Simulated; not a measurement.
# ZrZn31Se32 at 2 levels of theory: results, times and hardware

The system is a supercell of composition ZrZn31Se32 with a charge of +2 per cell. A run at the HSE06 level (64 atoms, 1×1×1 shifted k mesh) needed 44 s, on one NVIDIA GB200 GPU and 8 threads of an Arm Neoverse V2.

Cell: 64 atoms, edges of 11.267 Å, angles of 90°, 22.35 Å³ per atom. Single point with forces, populations and analysis of states, computed with an electronic-structure code. Settings: plane waves to 420 eV with PAW; a 1×1×1 shifted k mesh; no spin polarisation; symmetry off. HSE06 took 44 s on one NVIDIA GB200 GPU and 8 threads of an Arm Neoverse V2. Result: gap 2.49 eV, largest force 0.137 eV/Å.

Starting cell: 64 atoms, edges of 11.267 Å, angles of 90°, 22.35 Å³ per atom. Its atoms' positions may differ from those above. Relaxation of the atoms, run with an electronic-structure code. Further output: populations. Settings: plane waves to 420 eV with PAW; a 1×1×1 shifted k mesh; no spin polarisation; symmetry off. PBEsol took 4.4 s on one NVIDIA GB200 GPU and 8 threads of an Arm Neoverse V2. Result: gap 1.57 eV.

The HSE06 run was launched with `dft run in.yaml --threads 8 --pin off --max-ram 118750MiB --runs-dir r --events-out ev --progress --plain --backend cuda --devices 0, --max-vram 170GiB`.

Each time is the wall time of a single run on a shared host, where other jobs can slow it. Other jobs may have used the GPU too. The program was a development build of December 2026, and later builds may differ in speed. Gaps lie between the cell's highest filled and lowest empty level on the k mesh. The results hold for the settings shown, and need not be converged.
